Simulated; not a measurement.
# What PBE and RPA@PBE cost for Ag9S5

Ag9S5 has 14 atoms, and is taken here as neutral and with spin multiplicity 2. A run at the RPA@PBE/def2-SVP level (369 basis functions) finished in 9.5 s, on one NVIDIA H100 GPU and 2 threads of an AMD EPYC 7R13 (Zen 3), building on an earlier run. Every run below took under a minute.

Neighbour distances: Ag–Ag 2.71 to 3.53 Å, Ag–S 2.38 to 2.63 Å. Single points, computed with an electronic-structure code. Settings: unrestricted; no search from other starts. Each run used one NVIDIA H100 GPU and 2 threads of an AMD EPYC 7R13 (Zen 3).

| Method | Basis | Energy (hartree) | Correlation energy (hartree) | Wall time | Notes |
| --- | --- | --- | --- | --- | --- |
| PBE-D4 | def2-SVP (369 functions) | −3312.85099 | – | 8.0 s | core potential; started from an earlier run |
| r²SCAN-D4 | def2-TZVP (545 functions) | −3314.91077 | – | 9.5 s | density fitting; core potential; started from an earlier run |
| HF | STO-3G (288 functions) | −48286.21962 | – | 24 s |  |
| PBE0-D4 | def2-SVP (369 functions) | −3312.82350 | – | 8.5 s | core potential; started from an earlier run |
| MP2 | def2-SVP (369 functions) | −3306.17862 | −3.99559 | 7.0 s | 25 frozen orbitals; core potential; started from an earlier run |
| RPA@PBE | def2-SVP (369 functions) | −3307.34378 | −5.48854 | 9.5 s | 25 frozen orbitals; core potential; started from an earlier run |

No ratio to PBE-D4/def2-SVP is drawn for the higher levels, because of different settings or a start from an earlier run. ⟨S²⟩ of the unrestricted determinant reaches 5.94, against 0.75 for a pure spin state.

The RPA@PBE/def2-SVP run was launched with `dft run in.yaml --threads 2 --pin off --events-out ev --progress --plain --max-ram 22528MiB --backend cuda --devices 0, --max-vram 18GiB`.

Each time is the wall time of a single run on a host shared with other jobs, which makes it rough. Other jobs may have used the GPU too. The program was a development build of December 2026, and later builds may differ in speed. The results hold for the settings shown, and need not be converged.
